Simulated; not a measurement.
# Zr2S2 at 10 levels of theory: results, times and hardware

Zr2S2 has 4 atoms, and is taken here with a charge of +1 and with spin multiplicity 2. A run at the CCSD(T)/def2-TZVP level (154 basis functions) took 3.2 min, on 4 threads of an Arm Neoverse V2, building on an earlier run. Every run below took under five minutes.

Neighbour distances: Zr–Zr 2.65 Å, Zr–S 2.40 Å. Single points, run with an electronic-structure code. Settings: unrestricted; no search from other starts. Each one ran with 4 threads of an Arm Neoverse V2.

| Method | Basis | Energy (hartree) | Correlation energy (hartree) | Wall time | Notes |
| --- | --- | --- | --- | --- | --- |
| LDA | def2-TZVP (154 functions) | −887.46151 | – | 1.9 s | core potential; started from an earlier run |
| PBE-D4 | def2-TZVP (154 functions) | −890.10094 | – | 4.3 s | core potential; started from an earlier run |
| B97M-V | def2-TZVP (154 functions) | −890.20994 | – | 15 s | core potential; started from an earlier run |
| r²SCAN-D4 | def2-TZVP (154 functions) | −890.39018 | – | 23 s | core potential; started from an earlier run |
| HF | STO-3G (72 functions) | −7792.90298 | – | 2.4 s |  |
| HSE06-D4 | def2-TZVP (154 functions) | −890.08186 | – | 6.5 s | core potential; started from an earlier run |
| LC-ωPBE | def2-TZVP (154 functions) | −890.13399 | – | 15 s | core potential; started from an earlier run |
| PBE0-D4 | def2-TZVPD (172 functions) | −890.09783 | – | 7.0 s | density fitting; core potential |
| RPA@PBE | def2-TZVP (154 functions) | −889.35095 | −1.40705 | 6.0 s | 10 frozen orbitals; core potential; started from an earlier run |
| CCSD(T) | def2-TZVP (154 functions) | −889.00993 | −0.97384 | 3.2 min | 10 frozen orbitals; core potential; started from an earlier run |

No ratio to PBE-D4/def2-TZVP is drawn for the higher levels, because of different settings or a start from an earlier run. ⟨S²⟩ of the unrestricted determinant reaches 1.62, against 0.75 for a pure spin state. The T1 diagnostic reaches 0.082, so coupled cluster is less dependable here than usual.

The CCSD(T)/def2-TZVP run was launched with `dft run in.yaml --threads 4 --pin off --events-out ev --progress --plain --max-ram 3916MiB`.

Times are wall-clock times, each measured once on a shared host, where other jobs can slow it. The program was a development build of December 2026, and later builds may differ in speed. The results hold for the settings shown, and need not be converged.
